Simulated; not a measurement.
# C3H9BS3: results and run times by method

C3H9BS3 (SMILES CSB(SC)SC) has 16 atoms, and is taken here as neutral and with spin multiplicity 3, which need not be its ground state. A run at the B2PLYP/def2-TZVP level (289 basis functions) took 23 s, on one NVIDIA H100 GPU and 2 threads of an AMD EPYC 7R13 (Zen 3). Every run below took under a minute.

Neighbour distances: C–S 1.81 Å, B–S 1.80 to 1.81 Å, C–H 1.09 Å. Single points, run with an electronic-structure code. Settings: unrestricted.

| Method | Basis | Energy (hartree) | Dipole (D) | Wall time | Hardware | Notes |
| --- | --- | --- | --- | --- | --- | --- |
| BHLYP | 6-31G (93 functions) | −1338.77240 | 0.49 | 13 s | 2 threads, AMD EPYC 7R13 (Zen 3) | also forces |
| B2PLYP | def2-TZVP (289 functions) | −1338.63489 | – | 23 s | 1 × NVIDIA H100 + 2 threads, AMD EPYC 7R13 (Zen 3) | 19 frozen orbitals |

No ratio is drawn from the two times, since the runs differ in hardware and settings. A busy host probably lengthened the run of B2PLYP/def2-TZVP.

The B2PLYP/def2-TZVP run was launched with `dft run in.yaml --threads 2 --pin off --events-out ev --progress --plain --max-ram 32768MiB --backend cuda --devices 0, --max-vram 18GiB`.

Times are wall-clock times, each measured once on a shared host, where other jobs can slow it. Other jobs may have used the GPU too. The program was a development build of December 2026, and later builds may differ in speed. Unless noted, its times include a search for a lower state from other starts. The results hold for the settings shown, and need not be converged.
